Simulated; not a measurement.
What BLYP and CCSD(T) cost for C2H7FGaNO

C2H7FGaNO (SMILES CN[C](O)(F)[GaH2]) has 13 atoms, and is taken here as neutral and with spin multiplicity 1. A run at the CCSD(T)/def2-TZVPP level (301 basis functions) took 15 s, on one NVIDIA H100 GPU and 2 threads of an AMD EPYC 7R13 (Zen 3). Every run below took under a minute.

Neighbour distances include: Ga–C 2.02 Å, C–F 1.40 Å, C–O 1.39 Å, C–N 1.42 to 1.45 Å. Single points, computed with an electronic-structure code. Each run used one NVIDIA H100 GPU and 2 threads of an AMD EPYC 7R13 (Zen 3).

Method        Basis                       Energy (hartree)  Correlation energy (hartree)  HOMO–LUMO gap (eV)  Dipole (D)  Wall time  Notes
BLYP-D4       def2-TZVPP (301 functions)  −2235.20577       –                             3.15                –           7.0 s
revPBE-D4     def2-TZVPP (301 functions)  −2234.98582       –                             3.27                –           6.5 s
B97M-V        def2-TZVPP (301 functions)  −2234.76033       –                             3.64                –           8.5 s
r²SCAN-D4     def2-TZVPP (301 functions)  −2235.03143       –                             3.73                2.25        8.6 s      also forces
CAM-B3LYP-D4  def2-TZVPP (301 functions)  −2235.21152       –                             7.64                –           5.5 s
HSE06-D4      def2-TZVPP (301 functions)  −2234.60082       –                             4.60                –           7.0 s
PBE0-D4       def2-TZVPP (301 functions)  −2234.61694       –                             5.37                –           7.5 s
PBE-QIDH      def2-TZVPP (301 functions)  −2234.22961       –                             –                   –           7.5 s      14 frozen orbitals
MP2           def2-QZVPP (584 functions)  −2233.55877       −1.60190                      –                   –           12 s       14 frozen orbitals
RPA@PBE       def2-TZVPP (301 functions)  −2233.81212       −2.00062                      –                   –           11 s       14 frozen orbitals
CCSD(T)       def2-TZVPP (301 functions)  −2233.25315       −1.35072                      –                   –           15 s       14 frozen orbitals

No ratio to BLYP-D4/def2-TZVPP is drawn for the higher levels, because of different settings or a GPU on a shared host.

The CCSD(T)/def2-TZVPP run was launched with:
    dft run in.yaml --threads 2 --pin off --events-out ev --progress --plain --max-ram 32768MiB --backend cuda --devices 0, --max-vram 18GiB

Each time is the wall time of a single run on a host shared with other jobs, which makes it rough. Other jobs may have used the GPU too. The times of the program are those of a development build of December 2026. Unless noted, its times include a search for a lower state from other starts. Results belong to these settings; their convergence is not shown here.
